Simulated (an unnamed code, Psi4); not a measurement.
# The cost of calculations on InN2H5O

InN2H5O (SMILES [NH2][In]([NH2])[OH]) has 9 atoms, and is taken here as neutral and with spin multiplicity 1. A run at the CCSD(T)/def2-TZVPP level (213 basis functions) took 5.4 min in the unnamed code, on 4 threads of an AMD EPYC.

Neighbour distances: In–O 1.99 Å, In–N 2.01 to 2.02 Å, O–H 0.96 Å, N–H 1.01 Å. Single points, run with the unnamed code. Settings: core potential. Hardware for each run: 4 threads of an AMD EPYC.

| Method | Basis | Energy (hartree) | Correlation energy (hartree) | HOMO–LUMO gap (eV) | Dipole (D) | Wall time | Notes |
| --- | --- | --- | --- | --- | --- | --- | --- |
| LDA | def2-TZVPP (213 functions) | −376.21550 | – | 3.73 | – | 6.5 s |  |
| BLYP-D4 | def2-TZVPP (213 functions) | −377.90910 | – | 3.65 | – | 8.5 s |  |
| B97M-V | def2-TZVPP (213 functions) | −377.94382 | – | 4.16 | – | 22 s |  |
| r²SCAN-D4 | def2-TZVPP (213 functions) | −377.96280 | – | 4.34 | 2.62 | 16 s | also forces |
| HSE06-D4 | def2-TZVPP (213 functions) | −377.77172 | – | 5.25 | – | 15 s |  |
| PBE0-D4 | def2-TZVPP (213 functions) | −377.78239 | – | 6.02 | – | 11 s |  |
| ωB97X-V | def2-TZVPP (213 functions) | −377.90573 | – | 10.41 | – | 25 s |  |
| B2PLYP | def2-TZVPP (213 functions) | −377.64289 | – | – | – | 24 s | 7 frozen orbitals |
| MP2 | def2-QZVPP (403 functions) | −377.21852 | −1.21479 | – | – | 57 s | 7 frozen orbitals |
| RPA@PBE | def2-TZVPP (213 functions) | −377.39794 | −1.46463 | – | – | 28 s | 7 frozen orbitals |
| CCSD(T) | def2-TZVPP (213 functions) | −377.00695 | −1.01474 | – | – | 5.4 min | 7 frozen orbitals |

No ratio to LDA/def2-TZVPP is drawn for the higher levels, because of different settings or possibly different loads on the hosts.

Neighbour distances: In–O 1.99 Å, In–N 2.01 to 2.02 Å, O–H 0.96 Å, N–H 1.01 Å. Single points, computed with Psi4 1.11. Settings: density fitting; core potential. Hardware for each run: 2 threads of an AMD EPYC 9R45 (Zen 5).

| Method | Basis | Energy (hartree) | Correlation energy (hartree) | HOMO–LUMO gap (eV) | Dipole (D) | Notes |
| --- | --- | --- | --- | --- | --- | --- |
| PBE-D4 | def2-TZVPP (213 functions) | −377.78323 | – | 3.77 | 2.53 |  |
| r²SCAN-D4 | def2-TZVPP (213 functions) | −377.96310 | – | 4.34 | 2.62 |  |
| ωB97M-V | def2-TZVPP (213 functions) | −377.86865 | – | 10.10 | 2.75 |  |
| MP2 | def2-QZVPP (403 functions) | −377.21817 | −1.21461 | – | – | 7 frozen orbitals; density fitting for correlation |
| CCSD(T) | def2-TZVPP (213 functions) | −377.00735 | −1.01528 | – | – | 7 frozen orbitals; density fitting for correlation |

No ratio to PBE-D4/def2-TZVPP is drawn for the higher levels, since the runs differ in settings.

The CCSD(T)/def2-TZVPP (unnamed code) run was launched with `dft run in.yaml --threads 4 --pin off --events-out ev --progress --plain --max-ram 10444MiB`.

Times are wall-clock times, each measured once on a shared host, where other jobs can slow it. The unnamed code was a development build of December 2026, and later builds may differ in speed. Unless noted, its times include a search for a lower state from other starts. Results belong to these settings; their convergence is not shown here.
